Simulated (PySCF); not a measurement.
# The cost of calculations on Si2PH6OBr

Si2PH6OBr (SMILES P[SiH2]O[SiH2]Br) has 11 atoms, and is taken here as neutral and with spin multiplicity 1. A TDDFT calculation at the PBE0/def2-SVPD level (184 basis functions) finished in 27 s in PySCF, on 1 thread of an Arm Neoverse V1. Every run below took under a minute.

Neighbour distances include: Si–Br 2.20 Å, Si–P 2.23 Å, Si–O 1.61 to 1.63 Å, P–H 1.38 to 1.39 Å. TDDFT calculations with polarisability, computed with PySCF 2.14.0 (with in-house routines). Settings: density fitting. Each one ran with 1 thread of an Arm Neoverse V1.

| Method | Basis | Lowest singlet excitation (eV) | HOMO–LUMO gap (eV) | Wall time | Notes |
| --- | --- | --- | --- | --- | --- |
| BP86 | pcSseg-1 (160 functions) | 5.87 | 5.67 | 19 s | 1 singlet; Tamm–Dancoff |
| PBE0 | def2-SVPD (184 functions) | 6.29 | 7.42 | 27 s | 6 singlets and 2 triplets |

No cost ratio is given, since the runs differ in settings.

Times are wall-clock times, each measured once on a shared host, where other jobs can slow it. Results belong to these settings; their convergence is not shown here.
